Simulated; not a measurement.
# What PBE and PBE0 cost for Zn6H8O10

Zn6H8O10 has 24 atoms, and is taken here as neutral and with spin multiplicity 3, which need not be its ground state. A run at the PBE0-D4/def2-TZVP level (646 basis functions) needed 29 s, on one NVIDIA H100 GPU and 2 threads of an AMD EPYC 7R13 (Zen 3).

Neighbour distances: Zn–Zn 2.48 to 2.89 Å, Zn–O 1.88 to 2.26 Å, O–H 0.97 to 1.01 Å. Single points, computed with an electronic-structure code. Settings: def2-TZVP (646 functions); unrestricted; no search from other starts; density fitting. Each one ran with one NVIDIA H100 GPU and 2 threads of an AMD EPYC 7R13 (Zen 3).

| Method | Energy (hartree) | Wall time | Notes |
| --- | --- | --- | --- |
| PBE-D4 | −11431.75961 | 31 s | started from an earlier run |
| PBE0-D4 | −11431.82763 | 29 s |  |

No ratio is drawn from the two times, since the runs differ in settings. A busy host probably lengthened the runs of PBE-D4 and PBE0-D4.

The PBE0-D4 run was launched with `dft run in.yaml --threads 2 --pin off --events-out ev --progress --plain --max-ram 32768MiB --backend cuda --devices 0, --max-vram 18GiB`.

Each time is the wall time of a single run on a shared host, where other jobs can slow it. Other jobs may have used the GPU too. The program was a development build of December 2026, and later builds may differ in speed. The results hold for the settings shown, and need not be converged.
